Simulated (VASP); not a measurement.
How long does r²SCAN take for CuSiO3?

The system is a crystal of composition CuSiO3. A run at the r²SCAN level (10 atoms, 4×4×7 k mesh) finished in 4.4 min in VASP, with 1 MPI rank on an Intel Xeon. Every run below took under five minutes.

Cell: 10 atoms, space group Cmmm, edges of 5.487, 5.746 and 2.499 Å, angles of 90°, 90° and 118.5°, 6.92 Å³ per atom. Single points with forces and stress, run with VASP 6.6.1. Settings: a 4×4×7 k mesh; no spin polarisation. Hardware for each run: 1 MPI rank on an Intel Xeon.

Method  Basis                    Gap (eV)  Pressure (GPa)  Largest force (eV/Å)  Wall time
LDA     PAW (Cu, O, Si), 600 eV  none      61.5            2.294                 82 s
r²SCAN  PAW (Cu, O, Si), 660 eV  none      72.7            2.195                 4.4 min

No cost ratio is given, since the runs differ in settings. The forces show that the atoms are well away from equilibrium. The time of r²SCAN includes a first step with PBE, which took 84 s.

Each step of the r²SCAN run was launched with:
    mpirun -np 1 vasp_std > vasp.out

Each time is the wall time of a single run on a host shared with other jobs, which makes it rough. The results hold for the settings shown, and need not be converged.
